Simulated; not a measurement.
# The cost of calculations on MgPtSb

The system is a crystal of composition MgPtSb. A relaxation of cell and atoms at the r²SCAN level (3 atoms, 12×12×12 k mesh) took 2.1 min, on 1 thread of an Arm Neoverse V2. Every run below took under five minutes.

Starting cell: 3 atoms, space group F-43m, edges of 4.502 Å, angles of 60°, 21.50 Å³ per atom. Relaxations of cell and atoms, computed with an electronic-structure code. Settings: a 12×12×12 k mesh; no spin polarisation.
- PBE (plane waves to 420 eV with PAW): 54 s on 1 thread of an Arm Neoverse V1; relaxed volume 21.41 Å³/atom, no gap
- r²SCAN (plane waves to 500 eV with PAW): 2.1 min on 1 thread of an Arm Neoverse V2; relaxed volume 20.76 Å³/atom, no gap

No cost ratio is given, since the runs differ in hardware and settings.

The r²SCAN run was launched with `dft run input.yaml --threads 1 --pin off --max-ram 2560MiB --backend cpu --events-out ev --progress --plain --runs-dir out`.

Times are wall-clock times, each measured once on a host shared with other jobs, which makes it rough. The program was a development build of December 2026, and later builds may differ in speed. The results hold for the settings shown, and need not be converged.
